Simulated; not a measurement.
# How long does CCSD(T) take for Li3Cl2?

Li3Cl2 has 5 atoms, and is taken here as neutral and with spin multiplicity 4, which need not be its ground state. A run at the CCSD(T)/def2-TZVPP level (141 basis functions) finished in 36 s, on 4 threads of an Arm Neoverse V1, building on an earlier run. Every run below took under a minute.

Neighbour distances: Li–Cl 2.39 Å, Li–Li 3.03 to 3.16 Å. Single points, computed with an electronic-structure code. Settings: unrestricted; no search from other starts. Each one ran with 4 threads of an Arm Neoverse V1.

| Method | Basis | Energy (hartree) | Correlation energy (hartree) | Wall time | Notes |
| --- | --- | --- | --- | --- | --- |
| PBE-D4 | def2-TZVP (116 functions) | −942.57700 | – | 1.4 s | started from an earlier run |
| r²SCAN-D4 | def2-TZVP (116 functions) | −942.94505 | – | 3.5 s | started from an earlier run |
| HF | STO-3G (33 functions) | −931.26273 | – | 0.10 s |  |
| BHLYP-D4 | def2-TZVP (116 functions) | −943.01003 | – | 1.8 s | started from an earlier run |
| HSE06-D4 | def2-TZVP (116 functions) | −942.64045 | – | 1.8 s | started from an earlier run |
| LC-ωPBE | def2-TZVP (116 functions) | −942.71636 | – | 3.3 s | started from an earlier run |
| MP2 | def2-TZVP (116 functions) | −941.89945 | −0.47750 | 0.75 s | 10 frozen orbitals; started from an earlier run |
| RPA@PBE | def2-TZVP (116 functions) | −942.25633 | −0.86897 | 1.9 s | 10 frozen orbitals; started from an earlier run |
| CCSD(T) | def2-TZVPP (141 functions) | −941.98155 | −0.55538 | 36 s | 10 frozen orbitals; started from an earlier run |

No ratio to PBE-D4/def2-TZVP is drawn for the higher levels, because of different settings or a start from an earlier run.

The CCSD(T)/def2-TZVPP run was launched with `dft run in.yaml --threads 4 --pin off --events-out ev --progress --plain --max-ram 3916MiB`.

Times are wall-clock times, each measured once on a shared host, where other jobs can slow it. The program was a development build of December 2026, and later builds may differ in speed. Results belong to these settings; their convergence is not shown here.
